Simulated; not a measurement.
# ScTa7O20 at 3 levels of theory: results, times and hardware

The system is a supercell of composition ScTa7O20 with a charge of −1 per cell. A run at the HSE06 level (28 atoms, 1×1×1 shifted k mesh) took 2.2 min, on 8 threads of an Intel Xeon Platinum 8259CL (Cascade Lake), building on an earlier run. Every run below took under five minutes.

Cell: 28 atoms, edges of 12.505, 6.727 and 13.272 Å, angles of 68.6°, 30.1° and 81.3°, 17.42 Å³ per atom. Single points with forces, computed with an electronic-structure code. Settings: a 1×1×1 shifted k mesh; spin-polarised; total moment held.

| Method | Basis | Gap (eV) | Largest force (eV/Å) | Net moment (μB) | Wall time | Hardware | Notes |
| --- | --- | --- | --- | --- | --- | --- | --- |
| PBEsol | PAW (an earlier set), 550 eV | 0.09 | 0.048 | 1.00 | 4.8 s | 1 × NVIDIA H100 + 2 threads, AMD EPYC 7R13 (Zen 3) |  |
| r²SCAN | PAW (an earlier set), 500 eV | 0.28 | 0.552 | 1.00 | 5.8 s | 1 × NVIDIA H100 + 2 threads, AMD EPYC 7R13 (Zen 3) |  |
| HSE06 | PAW (an earlier set), 420 eV | 1.15 | 1.872 | 1.00 | 2.2 min | 8 threads, Intel Xeon Platinum 8259CL (Cascade Lake) | started from an earlier run; also populations, field gradients and analysis of states |
| HSE06 | PAW (an earlier set), 420 eV | 1.15 | 1.871 | 1.00 | 41 s | 1 × NVIDIA H100 + 2 threads, AMD EPYC 7R13 (Zen 3) | started from an earlier run; also populations, field gradients and analysis of states |

No ratio to PBEsol is drawn for r²SCAN, HSE06 (CPU) or HSE06 (GPU), since the runs differ in hardware or settings. At one k point in this cell, the results of HSE06 (CPU) and HSE06 (GPU) may be off.

The HSE06 (CPU) run was launched with `dft run input.yaml --threads 8 --pin off --max-ram 19783MiB --backend cpu --events-out ev --progress --plain --runs-dir out`.

Each time is the wall time of a single run on a shared host, where other jobs can slow it. Other jobs may have used the GPU too. The times of the program are those of a development build of December 2026. With spin, its times can include a search for a lower state. Gaps lie between the cell's highest filled and lowest empty level on the k mesh. The 1×1×1 mesh is coarse, and a denser one would cost more. Results belong to these settings; their convergence is not shown here.
